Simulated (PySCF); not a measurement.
# What ωB97X and PBE0 cost for B2H4OCl

B2H4OCl (SMILES BO[BH2-]Cl) has 8 atoms, and is taken here with a charge of −1 and with spin multiplicity 1. An NMR calculation at the PBE0/pcSseg-1 level (95 basis functions) needed 3.9 s in PySCF, on 1 thread of an Arm Neoverse V1. Every run below took under ten seconds.

Neighbour distances: B–Cl 1.95 Å, B–O 1.32 to 1.47 Å, B–H 1.23 Å. NMR calculation, run with PySCF 2.14.0 (with in-house routines). Settings: pcSseg-1 (95 functions); density fitting. PBE0 took 3.9 s on 1 thread of an Arm Neoverse V1. Result: mean H shielding 26.76 ppm, HOMO–LUMO gap 6.42 eV.

The geometry is the same as above. Single point, run with PySCF 2.14.0 (with in-house routines). Settings: ma-def2-TZVP (170 functions); density fitting. ωB97X-D3(BJ) took 4.8 s on 1 thread of an Arm Neoverse V1. Result: energy −587.82093 hartree, HOMO–LUMO gap 8.59 eV.

Times are wall-clock times, each measured once on a shared host, where other jobs can slow it. The results hold for the settings shown, and need not be converged.
